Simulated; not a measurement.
# Timings for GeO2: PBE, CCSD(T) and more

GeO2 has 3 atoms, and is taken here as neutral and with spin multiplicity 1. A run at the CCSD(T)/def2-TZVPP level (110 basis functions) finished in 1.9 s, on 4 threads of an Arm Neoverse V2, building on an earlier run. Every run below took under ten seconds.

Neighbour distances: Ge–O 1.79 Å, O–O 1.53 Å. Single points, computed with an electronic-structure code. Settings: no search from other starts; started from an earlier run. Each one ran with 4 threads of an Arm Neoverse V2.
- BLYP-D4 (def2-TZVP, 110 functions): 0.45 s; energy −2227.49988 hartree, HOMO–LUMO gap 2.30 eV
- PBE-D4 (def2-TZVP, 110 functions; also forces): 0.50 s; energy −2226.98135 hartree, HOMO–LUMO gap 2.35 eV, dipole 3.35 D
- r²SCAN-D4 (def2-TZVP, 110 functions): 1.0 s; energy −2227.35050 hartree, HOMO–LUMO gap 2.76 eV
- PBE0-D4 (def2-TZVP, 110 functions): 0.50 s; energy −2227.00747 hartree, HOMO–LUMO gap 4.78 eV
- r²SCAN0-D4 (def2-TZVP, 110 functions): 1.1 s; energy −2227.29210 hartree, HOMO–LUMO gap 5.07 eV
- CCSD(T) (def2-TZVPP, 110 functions; 11 frozen orbitals): 1.9 s; energy −2225.77846 hartree, correlation energy −0.73290 hartree

No ratio to PBE-D4/def2-TZVP is drawn for the higher levels, since the runs differ in settings.

The CCSD(T)/def2-TZVPP run was launched with `dft run in.yaml --threads 4 --pin off --events-out ev --progress --plain --max-ram 3916MiB`.

Each time is the wall time of a single run on a shared host, where other jobs can slow it. The times of the program are those of a development build of December 2026. The results hold for the settings shown, and need not be converged.
